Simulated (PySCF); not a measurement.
# What ωB97X and PBE0 cost for CH2Cl4FSi

CH2Cl4FSi (SMILES F[Si-](Cl)(Cl)(Cl)CCl) has 9 atoms, and is taken here with a charge of −1 and with spin multiplicity 1. An NMR calculation at the PBE0/pcSseg-1 level (164 basis functions) needed 16 s in PySCF, on 1 thread of an Intel Xeon Platinum 8488C (Sapphire Rapids).

Neighbour distances include: Si–Cl 2.13 to 2.31 Å, C–Cl 1.80 Å, Si–F 1.68 Å, Si–C 1.91 Å. NMR calculation, run with PySCF 2.14.0 (with in-house routines). Settings: pcSseg-1 (164 functions); density fitting. PBE0 took 16 s on 1 thread of an Intel Xeon Platinum 8488C (Sapphire Rapids). Result: mean C shielding 140.8 ppm, mean H shielding 28.38 ppm, HOMO–LUMO gap 7.74 eV.

The geometry is the same as above. Single point, run with PySCF 2.14.0 (with in-house routines). Settings: ma-def2-SVP (156 functions); density fitting. ωB97X-D3(BJ) took 7.5 s on 1 thread of an Intel Xeon Platinum 8488C (Sapphire Rapids). Result: energy −2269.07162 hartree, HOMO–LUMO gap 10.71 eV.

Each time is the wall time of a single run on a shared host, where other jobs can slow it. Results belong to these settings; their convergence is not shown here.
